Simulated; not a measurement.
# What PBE and CCSD(T) cost for Li2Sn2

Li2Sn2 has 4 atoms, and is taken here with a charge of −1 and with spin multiplicity 2. A run at the CCSD(T)/def2-TZVPD level (146 basis functions) took 2.5 min, on 4 threads of an Arm Neoverse V2, building on an earlier run.

Neighbour distances: Sn–Sn 2.67 Å, Li–Sn 2.71 to 2.87 Å, Li–Li 2.97 Å. Single points, run with an electronic-structure code. Settings: unrestricted; no search from other starts. Each run used 4 threads of an Arm Neoverse V2.

| Method | Basis | Energy (hartree) | Correlation energy (hartree) | Wall time | Notes |
| --- | --- | --- | --- | --- | --- |
| LDA | def2-TZVPD (146 functions) | −442.81214 | – | 1.4 s | core potential; started from an earlier run |
| PBE-D4 | def2-TZVPD (146 functions) | −443.69850 | – | 3.6 s | core potential; started from an earlier run |
| r²SCAN-D4 | def2-TZVPD (146 functions) | −443.89113 | – | 10 s | core potential; started from an earlier run; also forces |
| HF | STO-3G (64 functions) | −11941.23922 | – | 1.3 s |  |
| BHLYP-D4 | def2-TZVPD (146 functions) | −443.58825 | – | 9.5 s | core potential; started from an earlier run |
| PBE0-D4 | def2-TZVPD (146 functions) | −443.71483 | – | 6.0 s | core potential; started from an earlier run |
| r²SCAN0-D4 | def2-TZVPD (146 functions) | −443.83252 | – | 9.5 s | core potential; started from an earlier run |
| PBE-QIDH | def2-TZVPD (146 functions) | −443.31227 | – | 6.5 s | 8 frozen orbitals; core potential; started from an earlier run |
| RPA@PBE | def2-TZVPD (146 functions) | −442.67352 | −1.04649 | 5.5 s | 8 frozen orbitals; core potential; started from an earlier run |
| CCSD(T) | def2-TZVPD (146 functions) | −442.40625 | −0.71941 | 2.5 min | 8 frozen orbitals; core potential; started from an earlier run |

No ratio to PBE-D4/def2-TZVPD is drawn for the higher levels, because of different settings or a start from an earlier run. The highest filled level lies above zero in at least one run, where the extra charge is then held only by the finite basis. ⟨S²⟩ of the unrestricted determinant reaches 1.98, against 0.75 for a pure spin state. The T1 diagnostic reaches 0.054, so coupled cluster is less dependable here than usual.

The CCSD(T)/def2-TZVPD run was launched with `dft run in.yaml --threads 4 --pin off --events-out ev --progress --plain --max-ram 3916MiB`.

Times are wall-clock times, each measured once on a shared host, where other jobs can slow it. The program was a development build of December 2026, and later builds may differ in speed. Results belong to these settings; their convergence is not shown here.
